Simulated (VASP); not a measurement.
# The cost of calculations on Pd

The system is a periodic cell of composition Pd. A run at the HSE06 level (1 atom, 1×1×1 k mesh) took 23 min in VASP, with 1 MPI rank on an Intel Xeon.

Cell: 1 atom, edges of 14.000, 14.400 and 14.800 Å, angles of 90°. Single points with populations, computed with VASP 6.6.1. Settings: a 1×1×1 k mesh; spin-polarised; symmetry off.

| Method | Basis | Gap (eV) | Wall time | Hardware | Notes |
| --- | --- | --- | --- | --- | --- |
| PBE | PAW (Pd), 400 eV | 0.67 | 8.5 min | 1 MPI rank, Intel Xeon Platinum 8481C (Sapphire Rapids) |  |
| r²SCAN | PAW (Pd), 440 eV | 0.99 | 16 min | 1 MPI rank, Intel Xeon |  |
| HSE06 | PAW (Pd), 400 eV | 2.33 | 23 min | 1 MPI rank, Intel Xeon |  |
| PBE0 | PAW (Pd), 400 eV | 3.11 | 17 min | 1 MPI rank, Intel Xeon | also fields on a grid |

No ratio to PBE is drawn for r²SCAN, HSE06 or PBE0, since the runs differ in hardware and settings. From PBE to HSE06 the gap goes from 0.67 to 2.33 eV. The times of r²SCAN, HSE06 and PBE0 include a first step with PBE, which took 4.6 min, 3.7 min and 4.3 min.

Each step of the HSE06 run was launched with `mpirun -np 1 vasp_gam > vasp.out`.

Times are wall-clock times, each measured once on a shared host, where other jobs can slow it. Gaps lie between the cell's highest filled and lowest empty level on the k mesh. The results hold for the settings shown, and need not be converged.
